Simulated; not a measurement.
# Na2S: results and run times by method

The system is a periodic cell of composition Na2S. A run at the HSE06 level (96 atoms, 1×1×1 k mesh) took 54 s, on one NVIDIA GB300 GPU and 8 threads of an Arm Neoverse V2. Every run below took under a minute.

Cell: 96 atoms, space group P1, edges of 13.000, 13.000 and 12.753 Å, angles of 90°, 22.45 Å³ per atom. Single points with forces, populations and analysis of states, computed with an electronic-structure code. Settings: plane waves to 420 eV with PAW; a 1×1×1 k mesh; no spin polarisation. Hardware for each run: one NVIDIA GB300 GPU and 8 threads of an Arm Neoverse V2.
- PBEsol (also stress): 4.4 s; gap 2.27 eV, largest force 1.899 eV/Å
- HSE06: 54 s; gap 3.38 eV, largest force 2.000 eV/Å

No cost ratio is given, since the runs differ in settings. The gap is 1.11 eV wider with HSE06 than with PBEsol. The forces show that the atoms are well away from equilibrium.

The HSE06 run was launched with `dft run in.yaml --threads 8 --pin off --max-ram 118750MiB --runs-dir r --events-out ev --progress --plain --backend cuda --devices 0,`.

Each time is the wall time of a single run on a shared host, where other jobs can slow it. Other jobs may have used the GPU too. The program was a development build of December 2026, and later builds may differ in speed. Gaps are read on the k mesh, which can miss the band edges. Results belong to these settings; their convergence is not shown here.
